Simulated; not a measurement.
# CH6AlFOSi: results and run times by method

CH6AlFOSi (SMILES O[SiH]([AlH2])CF) has 11 atoms, and is taken here as neutral and with spin multiplicity 1. A run at the CCSD(T)/def2-TZVPP level (261 basis functions) took 4.5 min, on 4 threads of an Arm Neoverse N1.

Neighbour distances include: Al–Si 2.48 Å, Si–O 1.66 Å, Si–C 1.90 Å, C–F 1.39 Å. Single points, run with an electronic-structure code. Hardware for each run: 4 threads of an Arm Neoverse N1.

| Method | Basis | Energy (hartree) | Correlation energy (hartree) | HOMO–LUMO gap (eV) | Dipole (D) | Wall time | Notes |
| --- | --- | --- | --- | --- | --- | --- | --- |
| PBE-D4 | def2-TZVPP (261 functions) | −748.31088 | – | 3.02 | 2.37 | 4.3 s | also forces |
| r²SCAN-D4 | def2-TZVPP (261 functions) | −748.66819 | – | 3.51 | 2.50 | 8.5 s | also forces |
| B3LYP-D4 | def2-TZVPP (261 functions) | −748.88921 | – | 4.57 | 2.63 | 8.5 s | also forces |
| PBE0-D4 | def2-TZVPP (261 functions) | −748.36830 | – | 4.94 | – | 5.5 s |  |
| ωB97X-V | def2-TZVPP (261 functions) | −748.66981 | – | 9.10 | – | 14 s |  |
| B2PLYP | def2-TZVPP (261 functions) | −748.44671 | – | – | – | 9.5 s | 13 frozen orbitals |
| MP2 | def2-QZVPP (491 functions) | −747.59671 | −0.93004 | – | – | 37 s | 13 frozen orbitals |
| CCSD(T) | def2-TZVPP (261 functions) | −747.57549 | −0.93509 | – | – | 4.5 min | 13 frozen orbitals |

On like hardware and at like settings, r²SCAN-D4/def2-TZVPP took about 2.0 times as long as PBE-D4/def2-TZVPP, and B3LYP-D4/def2-TZVPP about 2.0 times. No ratio to PBE-D4/def2-TZVPP is drawn for the other higher levels, since the runs differ in settings.

The CCSD(T)/def2-TZVPP run was launched with `dft run in.yaml --threads 4 --pin off --events-out ev --progress --plain --max-ram 10444MiB`.

Times are wall-clock times, each measured once on a shared host, where other jobs can slow it. The program was a development build of December 2026, and later builds may differ in speed. Unless noted, its times include a search for a lower state from other starts. Results belong to these settings; their convergence is not shown here.
